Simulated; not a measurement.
# Si2HCl2: results and run times by method

Si2HCl2 (SMILES [SiH]=[Si](Cl)Cl) has 5 atoms, and is taken here as neutral and with spin multiplicity 2. A run at the CCSD(T)/def2-SVP level (77 basis functions) finished in 8.1 s, on 1 thread of an Intel Xeon 6975P-C (Granite Rapids).

Neighbour distances: Si–Cl 2.06 Å, Si–Si 2.27 Å, Si–H 1.54 Å. Single points, computed with an electronic-structure code. Settings: unrestricted. Each run used 1 thread of an Intel Xeon 6975P-C (Granite Rapids).

| Method | Basis | Energy (hartree) | Correlation energy (hartree) | Dipole (D) | Wall time | Notes |
| --- | --- | --- | --- | --- | --- | --- |
| PBE0 | def2-TZVPD (187 functions) | −1499.51126 | – | 0.16 | 13 s | also forces |
| MP2 | def2-TZVPP (182 functions) | −1498.09061 | −0.57816 | – | 13 s | 20 frozen orbitals |
| CCSD(T) | def2-SVP (77 functions) | −1497.47465 | −0.48854 | – | 8.1 s | 20 frozen orbitals |

No ratio to PBE0/def2-TZVPD is drawn for MP2/def2-TZVPP or CCSD(T)/def2-SVP, since the runs differ in settings.

Another geometry was used too. Neighbour distances: Si–Cl 2.08 to 2.09 Å, Si–Si 2.28 Å, Si–H 1.49 Å. Single point, run with an electronic-structure code. Settings: def2-SVP (77 functions); unrestricted; no search from other starts. r²SCAN-D4 took 2.8 s on 1 thread of an Intel Xeon 6975P-C (Granite Rapids). Result: energy −1499.40054 hartree.

⟨S²⟩ of the unrestricted determinant reaches 0.92, against 0.75 for a pure spin state.

The CCSD(T)/def2-SVP run was launched with `dft run input.yaml --threads 1 --pin off --max-ram 2610MiB --events-out events.jsonl --progress --plain --runs-dir runs`.

Each time is the wall time of a single run on a shared host, where other jobs can slow it. The times of the program are those of a development build of December 2026. Unless noted, its times include a search for a lower state from other starts. Results belong to these settings; their convergence is not shown here.
